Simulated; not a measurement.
# C6H12N at 2 levels of theory: results, times and hardware

C6H12N (SMILES C=CC[N+](C)=CC) has 19 atoms, and is taken here with a charge of +1 and with spin multiplicity 1. A run at the r²SCAN-D4/def2-SVP level (158 basis functions) needed 2.3 s, on 4 threads of an Arm Neoverse V1. Every run below took under ten seconds.

Neighbour distances: C–N 1.28 to 1.45 Å, C–C 1.32 to 1.51 Å, C–H 1.08 to 1.09 Å. Single points, run with an electronic-structure code. Each run used 4 threads of an Arm Neoverse V1.

| Method | Basis | Energy (hartree) | Wall time | Notes |
| --- | --- | --- | --- | --- |
| r²SCAN-D4 | def2-SVP (158 functions) | −289.94272 | 2.3 s | no search from other starts |
| HF | STO-3G (47 functions) | −284.94988 | 0.23 s |  |

No cost ratio is given, since the runs differ in settings.

The r²SCAN-D4/def2-SVP run was launched with `dft run input.yaml --threads 4 --pin off --max-ram 7830MiB --events-out events.jsonl --progress --plain --runs-dir runs`.

Times are wall-clock times, each measured once on a shared host, where other jobs can slow it. The times of the program are those of a development build of December 2026. Unless noted, its times include a search for a lower state from other starts. The results hold for the settings shown, and need not be converged.
